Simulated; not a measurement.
How long does CCSDT(Q) take for PdO?

PdO has 2 atoms, and is taken here as neutral and with spin multiplicity 1. A run at the CCSDT(Q)/def2-TZVPP level (87 basis functions) took 43 s, on one NVIDIA H100 GPU and 2 threads of an AMD EPYC 7R13 (Zen 3). Every run below took under five minutes.

Neighbour distances: Pd–O 1.83 Å. Single points, computed with an electronic-structure code. Settings: def2-TZVPP (87 functions); core potential.

Method    Energy (hartree)  Correlation energy (hartree)  Dipole (D)  Wall time  Hardware                                            Notes
PBE       −203.00909        –                             –           36 s       1 thread, AMD EPYC 7R13 (Zen 3)                     unrestricted
r²SCAN    −203.06469        –                             3.94        62 s       1 thread, AMD EPYC 7R13 (Zen 3)                     unrestricted; also forces
HF        −201.86531        –                             –           17 s       1 thread, AMD EPYC 7R13 (Zen 3)                     unrestricted
B3LYP     −203.10154        –                             –           31 s       1 thread, AMD EPYC 7R13 (Zen 3)                     unrestricted
BHLYP     −202.90444        –                             –           26 s       1 thread, AMD EPYC 7R13 (Zen 3)                     unrestricted
ωB97M-V   −202.95078        –                             4.38        1.7 min    1 thread, AMD EPYC 7R13 (Zen 3)                     unrestricted; also forces
B2PLYP    −202.82257        –                             –           32 s       1 thread, AMD EPYC 7R13 (Zen 3)                     5 frozen orbitals; unrestricted
RPA@PBE   −202.63057        −0.88926                      –           52 s       1 thread, AMD EPYC 7R13 (Zen 3)                     5 frozen orbitals; unrestricted
CCSD(T)   −202.40367        −0.62017                      –           48 s       1 thread, AMD EPYC 7R13 (Zen 3)                     5 frozen orbitals; also forces
CCSDT(Q)  −202.40654        −0.62303                      –           43 s       1 × NVIDIA H100 + 2 threads, AMD EPYC 7R13 (Zen 3)  5 frozen orbitals

No ratio to PBE is drawn for the higher levels, because of different hardware or settings or searches for a lower state. ⟨S²⟩ of the unrestricted determinant reaches 1.02, against 0.00 for a pure spin state. CCSDT(Q) lies 2.87 millihartree below CCSD(T).

The CCSDT(Q) run was launched with:
    dft run in.yaml --threads 2 --pin off --events-out ev --progress --plain --max-ram 24576MiB --backend cuda --devices 0, --max-vram 18GiB

Each time is the wall time of a single run on a shared host, where other jobs can slow it. Other jobs may have used the GPU too. The program was a development build of December 2026, and later builds may differ in speed. Unless noted, its times include a search for a lower state from other starts. Results belong to these settings; their convergence is not shown here.
